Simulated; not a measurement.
# BSnGeH2F: results and run times by method

BSnGeH2F has 6 atoms, and is taken here as neutral and with spin multiplicity 1. A run at the r²SCAN-D4/def2-SVP level (96 basis functions) took 6.0 s, on 1 thread of an AMD EPYC (Zen 3).

Neighbour distances include: B–Sn 2.24 Å, Ge–F 1.84 Å, B–Ge 2.15 Å, Sn–H 1.79 Å. Single points, run with an electronic-structure code. Hardware for each run: 1 thread of an AMD EPYC (Zen 3).
- r²SCAN-D4 (def2-SVP, 96 functions; no search from other starts; core potential): 6.0 s; energy −2416.79088 hartree, HOMO–LUMO gap 1.36 eV
- HF (STO-3G, 57 functions): 3.6 s; energy −8138.48946 hartree

No ratio is drawn from the two times, since the runs differ in settings.

The r²SCAN-D4/def2-SVP run was launched with `dft run input.yaml --threads 1 --pin off --max-ram 2610MiB --events-out events.jsonl --progress --plain --runs-dir runs`.

Each time is the wall time of a single run on a shared host, where other jobs can slow it. The program was a development build of December 2026, and later builds may differ in speed. Unless noted, its times include a search for a lower state from other starts. Results belong to these settings; their convergence is not shown here.
